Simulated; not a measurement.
# Timings for MgAlNH4: PBE, CCSD(T) and more

MgAlNH4 has 7 atoms, and is taken here as neutral and with spin multiplicity 1. A run at the CCSD(T)/def2-TZVPP level (161 basis functions) needed 15 s, on 2 threads of an Intel Xeon at 2.3 GHz. Every run below took under a minute.

Neighbour distances include: Mg–Al 2.57 Å, Mg–N 1.88 Å, Al–H 1.60 to 1.82 Å, Mg–H 1.95 Å. Single points, run with an electronic-structure code. Settings: def2-TZVPP (161 functions). Hardware for each run: 2 threads of an Intel Xeon at 2.3 GHz.

| Method | Energy (hartree) | Correlation energy (hartree) | HOMO–LUMO gap (eV) | Wall time | Notes |
| --- | --- | --- | --- | --- | --- |
| PBE-D4 | −499.33504 | – | – | 1.1 s |  |
| r²SCAN-D4 | −499.57816 | – | – | 2.3 s |  |
| B3LYP-D4 | −499.72282 | – | – | 1.4 s |  |
| PBE0-D4 | −499.37960 | – | 3.47 | 1.5 s |  |
| ωB97M-V | −499.60455 | – | – | 4.4 s |  |
| CCSD(T) | −498.86129 | −0.55710 | – | 15 s | 7 frozen orbitals |

With matching settings and hardware, r²SCAN-D4 took about 2.2 times as long as PBE-D4, ωB97M-V about 4.2 times and CCSD(T) about 14 times.

The CCSD(T) run was launched with `dft run in.yaml --threads 2 --pin off --events-out ev --progress --plain --max-ram 4352MiB`.

Times are wall-clock times, each measured once on a shared host, where other jobs can slow it. The program was a development build of December 2026, and later builds may differ in speed. Unless noted, its times include a search for a lower state from other starts. Results belong to these settings; their convergence is not shown here.
